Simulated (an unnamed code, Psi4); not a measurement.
Timings for C2ClFO: RPBE, CCSD(T) and more

C2ClFO (SMILES O=C=C(F)Cl) has 5 atoms, and is taken here as neutral and with spin multiplicity 1. A run at the CCSD(T)/pc-1 level (74 basis functions) took 45 s in the unnamed code, on 1 thread of an Intel Xeon at 2.7 GHz.

Neighbour distances: C–Cl 1.74 Å, C–F 1.35 Å, C–O 1.16 Å, C–C 1.30 Å. Single points, run with the unnamed code. Each run used 1 thread of an Intel Xeon at 2.7 GHz.

Method       Basis                         Energy (hartree)  Correlation energy (hartree)  HOMO–LUMO gap (eV)  Dipole (D)  Wall time  Notes
RPBE-D3(BJ)  ANO-RCC-VTZP (154 functions)  −713.10996        –                             –                   –           93 s       scalar-relativistic
HF           pcseg-1 (74 functions)        −709.33601        –                             11.75               0.32        2.9 s      also forces
B3LYP        6-31G* (79 functions)         −711.38466        –                             3.86                0.07        6.3 s      also forces
PBE0         def2-SVP (74 functions)       −710.64800        –                             4.31                0.24        5.4 s      also forces
B2PLYP       cc-pVDZ (74 functions)        −711.06169        –                             –                   –           16 s       9 frozen orbitals; also forces
CCSD(T)      pc-1 (74 functions)           −710.14474        −0.78716                      –                   –           45 s       9 frozen orbitals; also forces

No ratio to RPBE-D3(BJ)/ANO-RCC-VTZP is drawn for the higher levels, since the runs differ in settings.

The geometry is the same as above. Single points, computed with Psi4 1.11. Settings: aug-cc-pVDZ (119 functions).

Method  Energy (hartree)  Correlation energy (hartree)  HOMO–LUMO gap (eV)  Dipole (D)  Notes
HF      −709.48831        –                             11.49               0.25
B3LYP   −711.45183        –                             3.85                0.23
MP2     −710.28096        −0.79265                      –                   –           9 frozen orbitals

No ratio to HF is drawn for B3LYP or MP2, since the runs differ in hardware or settings.

The CCSD(T)/pc-1 run was launched with:
    dft run input.yaml --threads 1 --pin off --max-ram 2610MiB --events-out events.jsonl --progress --plain --runs-dir runs

Times are wall-clock times, each measured once on a shared host, where other jobs can slow it. The times of the unnamed code are those of a development build of December 2026. Unless noted, its times include a search for a lower state from other starts. The results hold for the settings shown, and need not be converged.
